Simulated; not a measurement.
# TaH2O4: results and run times by method

TaH2O4 has 7 atoms, and is taken here as neutral and with spin multiplicity 2. A run at the CCSD(T)/def2-SVPD level (143 basis functions) needed 5.0 min, on 4 threads of an Arm Neoverse N1, building on an earlier run.

Neighbour distances: Ta–O 1.80 to 2.01 Å, O–H 0.97 Å. Single points, run with an electronic-structure code. Settings: unrestricted; no search from other starts; core potential; started from an earlier run. Each one ran with 4 threads of an Arm Neoverse N1.
- PBE-D4 (def2-TZVPD, 221 functions): 8.5 s; energy −359.15528 hartree
- r²SCAN-D4 (def2-TZVPD, 221 functions): 15 s; energy −359.30745 hartree
- PBE0-D4 (def2-TZVPD, 221 functions): 14 s; energy −359.07359 hartree
- CCSD(T) (def2-SVPD, 143 functions; 4 frozen orbitals): 5.0 min; energy −358.02245 hartree, correlation energy −1.11628 hartree

No ratio to PBE-D4/def2-TZVPD is drawn for r²SCAN-D4/def2-TZVPD, PBE0-D4/def2-TZVPD or CCSD(T)/def2-SVPD, because of different settings or a start from an earlier run. ⟨S²⟩ of the unrestricted determinant reaches 1.03, against 0.75 for a pure spin state.

The CCSD(T)/def2-SVPD run was launched with `dft run in.yaml --threads 4 --pin off --events-out ev --progress --plain --max-ram 3916MiB`.

Times are wall-clock times, each measured once on a host shared with other jobs, which makes it rough. The times of the program are those of a development build of December 2026. Results belong to these settings; their convergence is not shown here.
